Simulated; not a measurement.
# BPNH5Se: results and run times by method

BPNH5Se (SMILES NPB[SeH]) has 9 atoms, and is taken here as neutral and with spin multiplicity 1. A run at the CCSD(T)/def2-TZVPP level (222 basis functions) took 2.9 min, on 4 threads of an Arm Neoverse N1. Every run below took under five minutes.

Neighbour distances include: B–Se 1.91 Å, P–N 1.69 Å, B–P 1.87 Å, Se–H 1.47 Å. Single points, run with an electronic-structure code. Hardware for each run: 4 threads of an Arm Neoverse N1.

| Method | Basis | Energy (hartree) | Correlation energy (hartree) | HOMO–LUMO gap (eV) | Dipole (D) | Wall time | Notes |
| --- | --- | --- | --- | --- | --- | --- | --- |
| LDA | def2-TZVPP (222 functions) | −2820.14082 | – | 3.32 | – | 1.8 s |  |
| revPBE-D4 | def2-TZVPP (222 functions) | −2825.31633 | – | 3.44 | – | 2.8 s |  |
| B97M-V | def2-TZVPP (222 functions) | −2825.05900 | – | 3.90 | – | 15 s |  |
| r²SCAN-D4 | def2-TZVPP (222 functions) | −2825.49747 | – | 3.83 | 2.17 | 7.0 s | also forces |
| HSE06-D4 | def2-TZVPP (222 functions) | −2825.06484 | – | 4.51 | – | 4.7 s |  |
| PBE0-D4 | def2-TZVPP (222 functions) | −2825.07405 | – | 5.28 | – | 4.6 s |  |
| r²SCAN0-D4 | def2-TZVPP (222 functions) | −2825.47715 | – | 5.54 | – | 7.5 s |  |
| B2PLYP | def2-TZVPP (222 functions) | −2825.00494 | – | – | – | 8.5 s | 16 frozen orbitals |
| MP2 | def2-QZVPP (423 functions) | −2823.83578 | −1.08214 | – | – | 29 s | 16 frozen orbitals |
| RPA@PBE | def2-TZVPP (222 functions) | −2823.86163 | −1.22634 | – | – | 6.5 s | 16 frozen orbitals |
| CCSD(T) | def2-TZVPP (222 functions) | −2823.50957 | −0.81709 | – | – | 2.9 min | 16 frozen orbitals |

At the same numerical settings on the same kind of machine, B2PLYP/def2-TZVPP took about 4.8 times as long as LDA/def2-TZVPP, RPA@PBE/def2-TZVPP about 3.7 times and CCSD(T)/def2-TZVPP about 99 times. No ratio to LDA/def2-TZVPP is drawn for r²SCAN-D4/def2-TZVPP or MP2/def2-QZVPP, since the runs differ in settings.

The CCSD(T)/def2-TZVPP run was launched with `dft run in.yaml --threads 4 --pin off --events-out ev --progress --plain --max-ram 10444MiB`.

Each time is the wall time of a single run on a host shared with other jobs, which makes it rough. The program was a development build of December 2026, and later builds may differ in speed. Unless noted, its times include a search for a lower state from other starts. Results belong to these settings; their convergence is not shown here.
